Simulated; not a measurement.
Si2H4O3: results and run times by method

Si2H4O3 (SMILES O=[Si](O)O[SiH3]) has 9 atoms, and is taken here as neutral and with spin multiplicity 1. A run at the CCSD(T)/def2-SVP level (98 basis functions) finished in 24 s, on 2 threads of an AMD EPYC (Zen 3). Every run below took under a minute.

Neighbour distances: Si–O 1.53 to 1.69 Å, Si–H 1.49 Å, O–H 0.97 Å. Single points, run with an electronic-structure code. Each one ran with 2 threads of an AMD EPYC (Zen 3).

Method   Basis                       Energy (hartree)  Correlation energy (hartree)  Wall time  Notes
MP2      def2-TZVPP (233 functions)  −806.01195        −0.94443                      18 s       13 frozen orbitals
CCSD(T)  def2-SVP (98 functions)     −805.33676        −0.78940                      24 s       13 frozen orbitals

No ratio is drawn from the two times, since the runs differ in settings.

Another geometry was used too. Neighbour distances: Si–O 1.50 to 1.63 Å, Si–H 1.46 Å, O–H 0.96 Å. Single point, computed with an electronic-structure code. Settings: def2-SVP (98 functions); no search from other starts. r²SCAN-D4 took 4.5 s on 2 threads of an AMD EPYC (Zen 3). Result: energy −806.65829 hartree.

The CCSD(T)/def2-SVP run was launched with:
    dft run input.yaml --threads 2 --pin off --max-ram 4350MiB --events-out events.jsonl --progress --plain --runs-dir runs

Times are wall-clock times, each measured once on a shared host, where other jobs can slow it. The program was a development build of December 2026, and later builds may differ in speed. Unless noted, its times include a search for a lower state from other starts. Results belong to these settings; their convergence is not shown here.
